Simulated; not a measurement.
# CH3CuF3OP at 4 levels of theory: results, times and hardware

CH3CuF3OP has 10 atoms, and is taken here as neutral and with spin multiplicity 1. A run at the CCSD(T)/def2-SVP level (134 basis functions) took 1.8 min, on 2 threads of an AMD EPYC 7R43 (Zen 3). Every run below took under five minutes.

Neighbour distances include: Cu–P 2.18 Å, Cu–F 2.01 Å, P–F 1.61 Å, P–O 1.48 Å. Single points, computed with an electronic-structure code. Hardware for each run: 2 threads of an AMD EPYC 7R43 (Zen 3).
- PBE0 (def2-SVPD, 194 functions; also forces): 14 s; energy −2395.23409 hartree, HOMO–LUMO gap 5.77 eV, dipole 10.54 D
- MP2 (def2-TZVPP, 303 functions; 15 frozen orbitals): 19 s; energy −2394.96653 hartree, correlation energy −2.18502 hartree
- CCSD(T) (def2-SVP, 134 functions; 15 frozen orbitals): 1.8 min; energy −2393.29702 hartree, correlation energy −1.41778 hartree

No ratio to PBE0/def2-SVPD is drawn for MP2/def2-TZVPP or CCSD(T)/def2-SVP, since the runs differ in settings.

Another geometry was used too. Neighbour distances include: Cu–P 2.19 Å, Cu–F 2.03 Å, P–F 1.66 Å, P–O 1.45 Å. Single point, computed with an electronic-structure code. Settings: def2-SVP (134 functions); no search from other starts. r²SCAN-D4 took 5.4 s on 2 threads of an AMD EPYC 7R43 (Zen 3). Result: energy −2395.73348 hartree, HOMO–LUMO gap 4.02 eV.

The CCSD(T)/def2-SVP run was launched with `dft run input.yaml --threads 2 --pin off --max-ram 6090MiB --events-out events.jsonl --progress --plain --runs-dir runs`.

Each time is the wall time of a single run on a host shared with other jobs, which makes it rough. The times of the program are those of a development build of December 2026. Unless noted, its times include a search for a lower state from other starts. Results belong to these settings; their convergence is not shown here.
